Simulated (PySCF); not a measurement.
# The cost of calculations on C3H3N3

C3H3N3 (SMILES C1=NC=[N+]C=N1) has 9 atoms, and is taken here with a charge of +1 and with spin multiplicity 2. A run at the PBE0-D3(BJ)/def2-TZVP level (204 basis functions) took 19 s in PySCF, on 1 thread of an Arm Neoverse V1.

Neighbour distances: C–N 1.32 to 1.33 Å, C–H 1.10 Å. Single points, run with PySCF 2.14.0 (with in-house routines). Settings: def2-TZVP (204 functions); unrestricted; density fitting. Each run used 1 thread of an Arm Neoverse V1.
- PBE-D3(BJ): 26 s; energy −279.80053 hartree
- PBE0-D3(BJ): 19 s; energy −279.79199 hartree

On like hardware and at like settings, PBE0-D3(BJ) took about 0.72 times as long as PBE-D3(BJ). A ratio under one can come from fewer iterations or a quieter host.

Times are wall-clock times, each measured once on a shared host, where other jobs can slow it. The results hold for the settings shown, and need not be converged.
